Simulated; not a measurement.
# The cost of calculations on AlSi2NH3Cl

AlSi2NH3Cl has 8 atoms, and is taken here as neutral and with spin multiplicity 1. A run at the r²SCAN-D4/def2-SVP level (101 basis functions) took 1.5 s, on 2 threads of an Intel Xeon Platinum 8375C (Ice Lake). Every run below took under ten seconds.

Neighbour distances include: Al–Cl 2.04 Å, Si–Si 2.35 Å, Al–Si 2.70 Å, Si–N 1.70 to 1.73 Å. Single points, computed with an electronic-structure code. Each run used 2 threads of an Intel Xeon Platinum 8375C (Ice Lake).
- r²SCAN-D4 (def2-SVP, 101 functions; no search from other starts): 1.5 s; energy −1337.59739 hartree, HOMO–LUMO gap 2.54 eV
- HF (STO-3G, 44 functions): 0.22 s; energy −1320.30168 hartree

No cost ratio is given, since the runs differ in settings.

The r²SCAN-D4/def2-SVP run was launched with `dft run input.yaml --threads 2 --pin off --max-ram 4350MiB --events-out events.jsonl --progress --plain --runs-dir runs`.

Each time is the wall time of a single run on a shared host, where other jobs can slow it. The program was a development build of December 2026, and later builds may differ in speed. Unless noted, its times include a search for a lower state from other starts. Results belong to these settings; their convergence is not shown here.
